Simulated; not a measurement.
Timings for LaC: LDA, r²SCAN and more

The system is a crystal of composition LaC. A run at the r²SCAN level (2 atoms, 12×12×12 k mesh) finished in 3.9 s, on 2 threads of an Arm Neoverse V1.

Cell: 2 atoms, space group Fm-3m, edges of 3.842 Å, angles of 60°, 20.05 Å³ per atom. Single points with forces, stress and populations, computed with an electronic-structure code. Settings: a 12×12×12 k mesh; no spin polarisation. Each one ran with 2 threads of an Arm Neoverse V1.

Method  Basis        Gap (eV)  Pressure (GPa)  Wall time  Notes
LDA     PAW, 420 eV  none      −5.7            1.7 s
PBEsol  PAW, 420 eV  none      −3.6            1.7 s
r²SCAN  PAW, 500 eV  none      0.5             3.9 s      also fields on a grid

No ratio to LDA is drawn for r²SCAN, since the runs differ in settings.

The r²SCAN run was launched with:
    dft run input.yaml --threads 2 --pin off --max-ram 2662MiB --backend cpu --events-out ev --progress --plain --runs-dir out

Times are wall-clock times, each measured once on a host shared with other jobs, which makes it rough. The times of the program are those of a development build of December 2026. The results hold for the settings shown, and need not be converged.
